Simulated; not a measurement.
# The cost of calculations on CH3NSTe

CH3NSTe (SMILES NC(=S)[TeH]) has 7 atoms, and is taken here as neutral and with spin multiplicity 1. A run at the CCSD(T)/def2-TZVPP level (196 basis functions) took 42 s, on 2 threads of an AMD EPYC 9R45 (Zen 5). Every run below took under a minute.

Neighbour distances include: C–Te 2.14 Å, C–S 1.63 Å, C–N 1.34 Å, Te–H 1.65 Å. Single points, run with an electronic-structure code. Settings: core potential. Hardware for each run: 2 threads of an AMD EPYC 9R45 (Zen 5).

| Method | Basis | Energy (hartree) | Correlation energy (hartree) | HOMO–LUMO gap (eV) | Dipole (D) | Wall time | Notes |
| --- | --- | --- | --- | --- | --- | --- | --- |
| LDA | def2-TZVPP (196 functions) | −758.36457 | – | 3.00 | – | 1.5 s |  |
| BLYP-D4 | def2-TZVPP (196 functions) | −760.85523 | – | 2.95 | – | 1.1 s |  |
| B97M-V | def2-TZVPP (196 functions) | −760.80061 | – | 3.39 | – | 3.8 s |  |
| r²SCAN-D4 | def2-TZVPP (196 functions) | −760.94900 | – | 3.41 | 3.49 | 2.5 s | also forces |
| BHLYP-D4 | def2-TZVPP (196 functions) | −760.80559 | – | 6.64 | – | 2.1 s |  |
| HSE06-D4 | def2-TZVPP (196 functions) | −760.67408 | – | 4.13 | – | 1.7 s |  |
| PBE0-D4 | def2-TZVPP (196 functions) | −760.68807 | – | 4.89 | – | 1.6 s |  |
| PBE-QIDH | def2-TZVPP (196 functions) | −760.41478 | – | – | – | 3.2 s | 11 frozen orbitals |
| MP2 | def2-QZVPP (356 functions) | −759.85316 | −1.21032 | – | – | 9.0 s | 11 frozen orbitals |
| RPA@PBE | def2-TZVPP (196 functions) | −760.04051 | −1.46849 | – | – | 2.8 s | 11 frozen orbitals |
| CCSD(T) | def2-TZVPP (196 functions) | −759.67267 | −1.04745 | – | – | 42 s | 11 frozen orbitals |

With matching settings and hardware, PBE-QIDH/def2-TZVPP took about 2.1 times as long as LDA/def2-TZVPP, RPA@PBE/def2-TZVPP about 1.9 times and CCSD(T)/def2-TZVPP about 28 times. No ratio to LDA/def2-TZVPP is drawn for r²SCAN-D4/def2-TZVPP or MP2/def2-QZVPP, since the runs differ in settings.

The CCSD(T)/def2-TZVPP run was launched with `dft run in.yaml --threads 2 --pin off --events-out ev --progress --plain --max-ram 4352MiB`.

Times are wall-clock times, each measured once on a shared host, where other jobs can slow it. The program was a development build of December 2026, and later builds may differ in speed. Unless noted, its times include a search for a lower state from other starts. The results hold for the settings shown, and need not be converged.
